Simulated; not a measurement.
# What PBE and CCSD(T) cost for CH9NOSi

CH9NOSi has 13 atoms, and is taken here as neutral and with spin multiplicity 1. A run at the CCSD(T)/def2-TZVPP level (261 basis functions) finished in 2.6 min, on 4 threads of an Arm Neoverse V1.

Neighbour distances include: Si–O 1.65 Å, Si–N 1.71 Å, C–N 1.45 Å, Si–H 1.48 to 1.49 Å. No bond of normal length joins CH7NOSi and H2, which come within 2.58 Å. The geometry need not be a minimum. Single points, run with an electronic-structure code. Each one ran with 4 threads of an Arm Neoverse V1.

| Method | Basis | Energy (hartree) | Correlation energy (hartree) | HOMO–LUMO gap (eV) | Wall time | Notes |
| --- | --- | --- | --- | --- | --- | --- |
| LDA | def2-TZVPP (261 functions) | −460.52177 | – | – | 1.1 s |  |
| PBE-D4 | def2-TZVPP (261 functions) | −462.74918 | – | – | 1.8 s |  |
| B97M-V | def2-TZVPP (261 functions) | −463.00319 | – | – | 9.5 s |  |
| r²SCAN-D4 | def2-TZVPP (261 functions) | −462.98964 | – | – | 4.0 s |  |
| HF | STO-3G (33 functions) | −455.79969 | – | – | 0.10 s |  |
| B3LYP-D4 | def2-TZVPP (261 functions) | −463.15939 | – | – | 2.4 s |  |
| PBE0-D4 | def2-TZVPP (261 functions) | −462.79349 | – | 7.80 | 2.8 s |  |
| ωB97M-V | def2-TZVPP (261 functions) | −463.00459 | – | – | 8.0 s |  |
| B2PLYP | def2-TZVPP (261 functions) | −462.85643 | – | – | 5.5 s | 8 frozen orbitals |
| MP2 | def2-QZVPP (511 functions) | −462.34630 | −0.84880 | – | 24 s | 8 frozen orbitals |
| RPA@PBE | def2-TZVPP (261 functions) | −462.75604 | −1.32738 | – | 5.5 s | 8 frozen orbitals |
| CCSD(T) | def2-TZVPP (261 functions) | −462.34300 | −0.86417 | – | 2.6 min | 8 frozen orbitals |

On like hardware and at like settings, B2PLYP/def2-TZVPP took about 3.1 times as long as PBE-D4/def2-TZVPP, RPA@PBE/def2-TZVPP about 3.1 times and CCSD(T)/def2-TZVPP about 87 times. No ratio to PBE-D4/def2-TZVPP is drawn for MP2/def2-QZVPP, since the runs differ in settings.

The CCSD(T)/def2-TZVPP run was launched with `dft run in.yaml --threads 4 --pin off --events-out ev --progress --plain --max-ram 9574MiB`.

Times are wall-clock times, each measured once on a host shared with other jobs, which makes it rough. The times of the program are those of a development build of December 2026. Unless noted, its times include a search for a lower state from other starts. The results hold for the settings shown, and need not be converged.
